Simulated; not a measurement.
# Timings for HTeSO: PBE, CCSD(T) and more

HTeSO (SMILES O[Te][S-]) has 4 atoms, and is taken here with a charge of −1 and with spin multiplicity 1. A run at the CCSD(T)/def2-TZVPPD level (167 basis functions) needed 64 s, on 2 threads of an Arm Neoverse V1. Every run below took under five minutes.

Neighbour distances: Te–S 2.31 Å, Te–O 2.03 Å, O–H 0.97 Å. Single points, run with an electronic-structure code. Settings: def2-TZVPPD (167 functions); core potential. Each one ran with 2 threads of an Arm Neoverse V1.
- PBE-D4: 2.7 s; energy −741.92259 hartree
- r²SCAN-D4: 4.5 s; energy −742.20805 hartree
- B3LYP-D4: 3.6 s; energy −742.28112 hartree
- PBE0-D4: 3.5 s; energy −741.96040 hartree, HOMO–LUMO gap 3.08 eV
- ωB97M-V: 11 s; energy −742.09482 hartree
- CCSD(T) (10 frozen orbitals): 64 s; energy −740.98649 hartree, correlation energy −0.91829 hartree

At the same numerical settings on the same kind of machine, r²SCAN-D4 took about 1.6 times as long as PBE-D4, ωB97M-V about 4.0 times and CCSD(T) about 23 times.

The CCSD(T) run was launched with `dft run in.yaml --threads 2 --pin off --events-out ev --progress --plain --max-ram 4352MiB`.

Each time is the wall time of a single run on a host shared with other jobs, which makes it rough. The times of the program are those of a development build of December 2026. Unless noted, its times include a search for a lower state from other starts. Results belong to these settings; their convergence is not shown here.
